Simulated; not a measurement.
# CH3OSi at 6 levels of theory: results, times and hardware

CH3OSi has 6 atoms, and is taken here with a charge of +1 and with spin multiplicity 1. A run at the CCSD(T)/def2-TZVPP level (146 basis functions) needed 9.5 s, on 2 threads of an Arm Neoverse V1. Every run below took under ten seconds.

Neighbour distances: Si–C 1.98 Å, C–O 1.11 Å, Si–H 1.47 Å. Single points, computed with an electronic-structure code. Settings: def2-TZVPP (146 functions). Each run used 2 threads of an Arm Neoverse V1.
- PBE-D4: 0.95 s; energy −404.08282 hartree
- r²SCAN-D4: 2.0 s; energy −404.27199 hartree
- B3LYP-D4: 1.2 s; energy −404.39071 hartree
- PBE0-D4: 1.2 s; energy −404.10880 hartree, HOMO–LUMO gap 8.29 eV
- ωB97M-V: 4.0 s; energy −404.30491 hartree
- CCSD(T) (7 frozen orbitals): 9.5 s; energy −403.70918 hartree, correlation energy −0.51906 hartree

With matching settings and hardware, ωB97M-V took about 2.0 times as long as r²SCAN-D4, and CCSD(T) about 4.8 times.

The CCSD(T) run was launched with `dft run in.yaml --threads 2 --pin off --events-out ev --progress --plain --max-ram 4352MiB`.

Each time is the wall time of a single run on a host shared with other jobs, which makes it rough. The times of the program are those of a development build of December 2026. Unless noted, its times include a search for a lower state from other starts. The results hold for the settings shown, and need not be converged.
